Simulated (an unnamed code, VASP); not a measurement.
# Ba2AuBi at 2 levels of theory: results, times and hardware

The system is a crystal of composition Ba2AuBi. A relaxation of cell and atoms at the r²SCAN level (4 atoms, 6×6×6 k mesh) needed 17 s in the unnamed code, on 1 thread of an AMD EPYC 9R14 (Zen 4).

Starting cell: 4 atoms, space group Fm-3m, edges of 5.934 Å, angles of 60°, 36.94 Å³ per atom. Relaxation of cell and atoms, computed with the unnamed code. Settings: plane waves to 500 eV with PAW; a 6×6×6 k mesh; no spin polarisation. r²SCAN took 17 s on 1 thread of an AMD EPYC 9R14 (Zen 4). Result: relaxed volume 36.49 Å³/atom, gap 0.99 eV.

The cell is the same as at the start above. Single point, run with VASP 6.6.1. Settings: plane waves to 500 eV with PAW (Au, Ba_sv, Bi_d); a 6×6×6 k mesh; no spin polarisation; PBE, with 1 MPI rank on an Intel Xeon Platinum 8488C (Sapphire Rapids). Result: gap 0.71 eV, pressure 0.3 GPa.

The r²SCAN run was launched with `dft run input.yaml --threads 1 --pin off --max-ram 2560MiB --backend cpu --events-out ev --progress --plain --runs-dir out`.

Times are wall-clock times, each measured once on a host shared with other jobs, which makes it rough. The unnamed code was a development build of December 2026, and later builds may differ in speed. Gaps are read on the k mesh, which can miss the band edges. The results hold for the settings shown, and need not be converged.
